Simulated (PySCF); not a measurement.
# Timings for C4H4ClO: M06-2X and PBE0

C4H4ClO (SMILES Cl[C-]1C=COC1) has 10 atoms, and is taken here with a charge of −1 and with spin multiplicity 1. An NMR calculation at the PBE0/pcSseg-1 level (129 basis functions) took 18 s in PySCF, on 1 thread of an Intel Xeon at 2.7 GHz.

Neighbour distances: C–Cl 1.84 Å, C–O 1.40 to 1.43 Å, C–C 1.34 to 1.53 Å, C–H 1.08 to 1.11 Å. NMR calculation, computed with PySCF 2.14.0 (with in-house routines). Settings: pcSseg-1 (129 functions); density fitting. PBE0 took 18 s on 1 thread of an Intel Xeon at 2.7 GHz. Result: mean C shielding 77.7 ppm, mean H shielding 26.45 ppm, HOMO–LUMO gap 4.43 eV.

The geometry is the same as above. Single point, run with PySCF 2.14.0 (with in-house routines). Settings: ma-def2-TZVP (240 functions); density fitting; continuum solvent, tetrahydrofuran. M06-2X took 51 s on 1 thread of an Intel Xeon at 2.7 GHz. Result: energy −690.26872 hartree, HOMO–LUMO gap 4.94 eV.

Times are wall-clock times, each measured once on a shared host, where other jobs can slow it. Results belong to these settings; their convergence is not shown here.
